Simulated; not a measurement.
# InH3Se3: results and run times by method

InH3Se3 (SMILES [SeH][In]([SeH])[SeH]) has 7 atoms, and is taken here as neutral and with spin multiplicity 1. A run at the CCSD(T)/def2-TZVPP level (236 basis functions) needed 6.0 s, on one NVIDIA H100 GPU and 2 threads of an AMD EPYC 7R13 (Zen 3).

Neighbour distances: In–Se 2.50 Å, Se–H 1.47 Å. Single points, computed with an electronic-structure code. Settings: core potential.

| Method | Basis | Energy (hartree) | Correlation energy (hartree) | HOMO–LUMO gap (eV) | Dipole (D) | Wall time | Hardware | Notes |
| --- | --- | --- | --- | --- | --- | --- | --- | --- |
| BLYP-D4 | def2-TZVPP (236 functions) | −7396.79823 | – | 3.28 | – | 4.0 s | 2 threads, AMD EPYC 7R13 (Zen 3) |  |
| revPBE-D4 | def2-TZVPP (236 functions) | −7396.19314 | – | 3.44 | – | 3.6 s | 2 threads, AMD EPYC 7R13 (Zen 3) |  |
| B97M-V | def2-TZVPP (236 functions) | −7395.40883 | – | 3.97 | – | 17 s | 2 threads, AMD EPYC 7R13 (Zen 3) |  |
| r²SCAN-D4 | def2-TZVPP (236 functions) | −7396.76656 | – | 3.85 | 0.01 | 10 s | 2 threads, AMD EPYC 7R13 (Zen 3) | also forces |
| BHLYP-D4 | def2-TZVPP (236 functions) | −7396.61897 | – | 7.10 | – | 9.0 s | 2 threads, AMD EPYC 7R13 (Zen 3) |  |
| HSE06-D4 | def2-TZVPP (236 functions) | −7395.88900 | – | 4.55 | – | 8.5 s | 2 threads, AMD EPYC 7R13 (Zen 3) |  |
| PBE0-D4 | def2-TZVPP (236 functions) | −7395.88123 | – | 5.30 | – | 8.5 s | 2 threads, AMD EPYC 7R13 (Zen 3) |  |
| PBE-QIDH | def2-TZVPP (236 functions) | −7394.71917 | – | – | – | 14 s | 2 threads, AMD EPYC 7R13 (Zen 3) | 31 frozen orbitals |
| MP2 | def2-QZVPP (439 functions) | −7392.96373 | −2.19950 | – | – | 7.5 s | 1 × NVIDIA H100 + 2 threads, AMD EPYC 7R13 (Zen 3) | 31 frozen orbitals |
| RPA@PBE | def2-TZVPP (236 functions) | −7392.17551 | −1.63202 | – | – | 15 s | 2 threads, AMD EPYC 7R13 (Zen 3) | 31 frozen orbitals |
| CCSD(T) | def2-TZVPP (236 functions) | −7391.77337 | −1.15218 | – | – | 6.0 s | 1 × NVIDIA H100 + 2 threads, AMD EPYC 7R13 (Zen 3) | 31 frozen orbitals |

With matching settings and hardware, B97M-V/def2-TZVPP took about 4.1 times as long as BLYP-D4/def2-TZVPP, PBE0-D4/def2-TZVPP about 2.1 times and PBE-QIDH/def2-TZVPP about 3.4 times. No ratio to BLYP-D4/def2-TZVPP is drawn for some of the others, because of different hardware or settings or possibly different loads on the hosts.

The CCSD(T)/def2-TZVPP run was launched with `dft run in.yaml --threads 2 --pin off --events-out ev --progress --plain --max-ram 20480MiB --backend cuda --devices 0, --max-vram 18GiB`.

Each time is the wall time of a single run on a shared host, where other jobs can slow it. Other jobs may have used the GPU too. The times of the program are those of a development build of December 2026. Unless noted, its times include a search for a lower state from other starts. The results hold for the settings shown, and need not be converged.
